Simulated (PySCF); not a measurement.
# The cost of calculations on C3H3F3Ge

C3H3F3Ge (SMILES C#[C][GeH2][C](F)(F)F) has 10 atoms, and is taken here as neutral and with spin multiplicity 1. A TDDFT calculation at the PBE0/def2-SVPD level (191 basis functions) took 35 s in PySCF, on 1 thread of an Arm Neoverse V1. Every run below took under a minute.

Neighbour distances include: Ge–C 1.89 to 2.00 Å, C–F 1.34 to 1.35 Å, C–C 1.20 Å, Ge–H 1.50 Å. TDDFT calculations with polarisability and fields on a grid, run with PySCF 2.14.0 (with in-house routines). Settings: def2-SVPD (191 functions); density fitting. Each one ran with 1 thread of an Arm Neoverse V1.

| Method | Lowest singlet excitation (eV) | HOMO–LUMO gap (eV) | Wall time | Notes |
| --- | --- | --- | --- | --- |
| LDA | 6.01 | 5.88 | 29 s | 6 singlets and 2 triplets |
| PBE0 | 6.18 | 8.11 | 35 s | 6 singlets and 2 triplets |

No cost ratio is given, since the runs differ in settings.

Times are wall-clock times, each measured once on a host shared with other jobs, which makes it rough. The results hold for the settings shown, and need not be converged.
